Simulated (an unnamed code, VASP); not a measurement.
# What PBE and HSE06 cost for Sn7O16

The system is a supercell of composition Sn7O16 with a charge of −4 per cell. A run at the HSE06 level (23 atoms, 1×1×1 shifted k mesh) took 11 s in the unnamed code, on one NVIDIA H100 GPU and 2 threads of an AMD EPYC 7R13 (Zen 3), building on an earlier run.

Cell: 23 atoms, edges of 6.827, 6.827 and 6.476 Å, angles of 90°, 13.12 Å³ per atom. Single points with forces, run with the unnamed code. Settings: a 1×1×1 shifted k mesh; no spin polarisation. Each one ran with one NVIDIA H100 GPU and 2 threads of an AMD EPYC 7R13 (Zen 3).

| Method | Basis | Gap (eV) | Largest force (eV/Å) | Wall time | Notes |
| --- | --- | --- | --- | --- | --- |
| LDA | PAW (an earlier set), 420 eV | 2.16 | 0.573 | 6.1 s |  |
| PBE | PAW (an earlier set), 550 eV | 2.27 | 0.022 | 8.7 s |  |
| r²SCAN | PAW (an earlier set), 500 eV | 2.77 | 0.580 | 10 s |  |
| HSE06 | PAW (an earlier set), 420 eV | 3.85 | 0.873 | 11 s | started from an earlier run; also populations and analysis of states |

No ratio to PBE is drawn for r²SCAN or HSE06, since the runs differ in settings. The gap is 1.69 eV wider with HSE06 than with LDA.

The cell is the same as above. Single points with forces and stress, run with VASP 6.6.1. Settings: a 1×1×1 shifted k mesh; no spin polarisation; symmetry off. Hardware for each run: 1 MPI rank on an AMD EPYC (Zen 5).

| Method | Basis | Largest force (eV/Å) | Notes |
| --- | --- | --- | --- |
| PBE | PAW (O, Sn_d), 520 eV | 0.108 |  |
| r²SCAN | PAW (O, Sn_d), 580 eV | 0.403 |  |
| HSE06 | PAW (O, Sn_d), 520 eV | 0.718 | PRECFOCK = Fast |

Each step of the HSE06 (VASP) run was launched with `mpirun -np 1 vasp_std > vasp.out`.

Times are wall-clock times, each measured once on a host shared with other jobs, which makes it rough. Other jobs may have used the GPU too. The times of the unnamed code are those of a development build of December 2026. Gaps lie between the cell's highest filled and lowest empty level on the k mesh. The 1×1×1 mesh is coarse, and a denser one would cost more. Results belong to these settings; their convergence is not shown here.
